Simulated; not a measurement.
How long does CCSD(T) take for CH6O2Si?

CH6O2Si (SMILES OC[SiH2]O) has 10 atoms, and is taken here as neutral and with spin multiplicity 1. A run at the CCSD(T)/def2-TZVPP level (219 basis functions) needed 2.2 min, on 2 threads of an Arm Neoverse V1. Every run below took under five minutes.

Neighbour distances include: Si–O 1.66 Å, Si–C 1.88 Å, C–O 1.42 Å, Si–H 1.48 to 1.49 Å. Single points, computed with an electronic-structure code. Each run used 2 threads of an Arm Neoverse V1.

Method     Basis                       Energy (hartree)  Correlation energy (hartree)  HOMO–LUMO gap (eV)  Dipole (D)  Wall time  Notes
BLYP-D4    def2-TZVPP (219 functions)  −481.74093        –                             5.00                –           2.9 s
revPBE-D4  def2-TZVPP (219 functions)  −481.67487        –                             5.09                –           2.7 s
B97M-V     def2-TZVPP (219 functions)  −481.65861        –                             5.74                –           12 s
r²SCAN-D4  def2-TZVPP (219 functions)  −481.65619        –                             5.86                2.38        7.5 s      also forces
HSE06-D4   def2-TZVPP (219 functions)  −481.43598        –                             6.67                –           4.3 s
PBE0-D4    def2-TZVPP (219 functions)  −481.45231        –                             7.45                –           3.9 s
ωB97X-V    def2-TZVPP (219 functions)  −481.67309        –                             11.87               –           11 s
B2PLYP     def2-TZVPP (219 functions)  −481.52559        –                             –                   –           7.5 s      8 frozen orbitals
MP2        def2-QZVPP (421 functions)  −481.01135        −0.84381                      –                   –           26 s       8 frozen orbitals
RPA@PBE    def2-TZVPP (219 functions)  −481.36994        −1.27175                      –                   –           7.0 s      8 frozen orbitals
CCSD(T)    def2-TZVPP (219 functions)  −480.99306        −0.84422                      –                   –           2.2 min    8 frozen orbitals

With matching settings and hardware, B2PLYP/def2-TZVPP took about 2.6 times as long as BLYP-D4/def2-TZVPP, RPA@PBE/def2-TZVPP about 2.4 times and CCSD(T)/def2-TZVPP about 45 times. No ratio to BLYP-D4/def2-TZVPP is drawn for r²SCAN-D4/def2-TZVPP or MP2/def2-QZVPP, since the runs differ in settings.

The CCSD(T)/def2-TZVPP run was launched with:
    dft run in.yaml --threads 2 --pin off --events-out ev --progress --plain --max-ram 4352MiB

Times are wall-clock times, each measured once on a shared host, where other jobs can slow it. The program was a development build of December 2026, and later builds may differ in speed. Unless noted, its times include a search for a lower state from other starts. Results belong to these settings; their convergence is not shown here.
